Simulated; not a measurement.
# What HF and r²SCAN cost for CH3MgSSi

CH3MgSSi has 7 atoms, and is taken here with a charge of +1 and with spin multiplicity 1. A run at the r²SCAN-D4/def2-SVP level (83 basis functions) finished in 1.4 s, on 2 threads of an Intel Xeon at 2.7 GHz. Every run below took under ten seconds.

Neighbour distances include: Mg–Si 2.67 Å, Si–C 1.76 Å, Mg–C 2.04 Å, S–H 1.33 Å. No bond of normal length joins CHMgSi and H2S, which come within 3.33 Å. Single points, run with an electronic-structure code. Each run used 2 threads of an Intel Xeon at 2.7 GHz.

| Method | Basis | Energy (hartree) | Wall time | Notes |
| --- | --- | --- | --- | --- |
| r²SCAN-D4 | def2-SVP (83 functions) | −926.90089 | 1.4 s | no search from other starts |
| HF | STO-3G (35 functions) | −914.74618 | 0.28 s |  |

No cost ratio is given, since the runs differ in settings.

The r²SCAN-D4/def2-SVP run was launched with `dft run input.yaml --threads 2 --pin off --max-ram 4350MiB --events-out events.jsonl --progress --plain --runs-dir runs`.

Times are wall-clock times, each measured once on a shared host, where other jobs can slow it. The program was a development build of December 2026, and later builds may differ in speed. Unless noted, its times include a search for a lower state from other starts. Results belong to these settings; their convergence is not shown here.
